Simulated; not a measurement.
# The cost of calculations on C2H7SSb

C2H7SSb (SMILES [CH3][Sb]([CH3])[SH]) has 11 atoms, and is taken here as neutral and with spin multiplicity 1. A run at the CCSD(T)/def2-TZVPP level (252 basis functions) finished in 3.7 min, on 4 threads of an Arm Neoverse V1.

Neighbour distances: Sb–S 2.43 Å, C–Sb 2.15 Å, S–H 1.34 Å, C–H 1.09 Å. Single points, computed with an electronic-structure code. Settings: core potential. Hardware for each run: 4 threads of an Arm Neoverse V1.

| Method | Basis | Energy (hartree) | Correlation energy (hartree) | HOMO–LUMO gap (eV) | Dipole (D) | Wall time | Notes |
| --- | --- | --- | --- | --- | --- | --- | --- |
| PBE-D4 | def2-TZVPP (252 functions) | −718.65838 | – | 4.31 | 1.64 | 2.7 s | also forces |
| r²SCAN-D4 | def2-TZVPP (252 functions) | −718.96093 | – | 4.78 | 1.70 | 6.0 s | also forces |
| B3LYP-D4 | def2-TZVPP (252 functions) | −719.06585 | – | 5.76 | 1.72 | 5.5 s | also forces |
| PBE0-D4 | def2-TZVPP (252 functions) | −718.71692 | – | 6.15 | – | 3.5 s |  |
| ωB97X-V | def2-TZVPP (252 functions) | −718.83958 | – | 10.19 | – | 9.5 s |  |
| B2PLYP | def2-TZVPP (252 functions) | −718.52548 | – | – | – | 7.0 s | 11 frozen orbitals |
| MP2 | def2-QZVPP (476 functions) | −717.86036 | −1.17346 | – | – | 22 s | 11 frozen orbitals |
| CCSD(T) | def2-TZVPP (252 functions) | −717.63498 | −0.96585 | – | – | 3.7 min | 11 frozen orbitals |

On like hardware and at like settings, r²SCAN-D4/def2-TZVPP took about 2.2 times as long as PBE-D4/def2-TZVPP, and B3LYP-D4/def2-TZVPP about 2.0 times. No ratio to PBE-D4/def2-TZVPP is drawn for the other higher levels, since the runs differ in settings.

The CCSD(T)/def2-TZVPP run was launched with `dft run in.yaml --threads 4 --pin off --events-out ev --progress --plain --max-ram 10444MiB`.

Times are wall-clock times, each measured once on a host shared with other jobs, which makes it rough. The times of the program are those of a development build of December 2026. Unless noted, its times include a search for a lower state from other starts. Results belong to these settings; their convergence is not shown here.
